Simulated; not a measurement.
# How long does B2PLYP take for GeN2?

GeN2 has 3 atoms, and is taken here as neutral and with spin multiplicity 1. A run at the B2PLYP/def2-QZVPP level (203 basis functions) finished in 77 s, on 1 thread of an Arm Neoverse V2. Every run below took under five minutes.

Neighbour distances: Ge–N 1.72 Å. Single points, computed with an electronic-structure code.

| Method | Basis | Energy (hartree) | Correlation energy (hartree) | Wall time | Hardware | Notes |
| --- | --- | --- | --- | --- | --- | --- |
| BLYP | def2-QZVPP (203 functions) | −2186.44839 | – | 63 s | 1 thread, Arm Neoverse V2 | unrestricted |
| PBE | def2-QZVPP (203 functions) | −2185.95930 | – | 62 s | 1 thread, Arm Neoverse V2 | unrestricted |
| B97M-V | def2-QZVPP (203 functions) | −2185.96256 | – | 3.4 min | 1 thread, Arm Neoverse V2 | unrestricted |
| r²SCAN | def2-QZVPP (203 functions) | −2186.31275 | – | 2.8 min | 1 thread, Arm Neoverse V2 | unrestricted |
| HF | def2-QZVPP (203 functions) | −2184.13457 | – | 98 s | 1 thread, Arm Neoverse V2 | unrestricted |
| B3LYP | def2-QZVPP (203 functions) | −2186.41753 | – | 90 s | 1 thread, Arm Neoverse V2 | unrestricted |
| PBE0 | def2-QZVPP (203 functions) | −2185.97683 | – | 72 s | 1 thread, Arm Neoverse V2 | unrestricted |
| ωB97M-V | def2-QZVPP (203 functions) | −2186.21063 | – | 2.6 min | 1 thread, Arm Neoverse V2 | unrestricted |
| B2PLYP | def2-QZVPP (203 functions) | −2185.88652 | – | 77 s | 1 thread, Arm Neoverse V2 | 16 frozen orbitals; unrestricted |
| MP2 | cc-pVDZ (55 functions) | −2184.33670 | −0.32365 | 17 s | 1 thread, Arm Neoverse V1 | 16 frozen orbitals; unrestricted |
| RPA@PBE | cc-pVDZ (55 functions) | −2184.57856 | −0.66965 | 19 s | 1 thread, Arm Neoverse V1 | 16 frozen orbitals; unrestricted |
| SC-NEVPT2(14,9) | STO-3G (28 functions) | −2159.16560 | – | 5.0 s | 1 thread, Arm Neoverse V1 | also forces |

No ratio to PBE/def2-QZVPP is drawn for the higher levels, because of different hardware or settings or searches for a lower state. ⟨S²⟩ of the unrestricted determinant reaches 1.62, against 0.00 for a pure spin state.

The B2PLYP/def2-QZVPP run was launched with `dft run in.yaml --threads 1 --pin off --events-out ev --progress --plain --max-ram 2393MiB`.

Each time is the wall time of a single run on a host shared with other jobs, which makes it rough. The program was a development build of December 2026, and later builds may differ in speed. Unless noted, its times include a search for a lower state from other starts. Results belong to these settings; their convergence is not shown here.
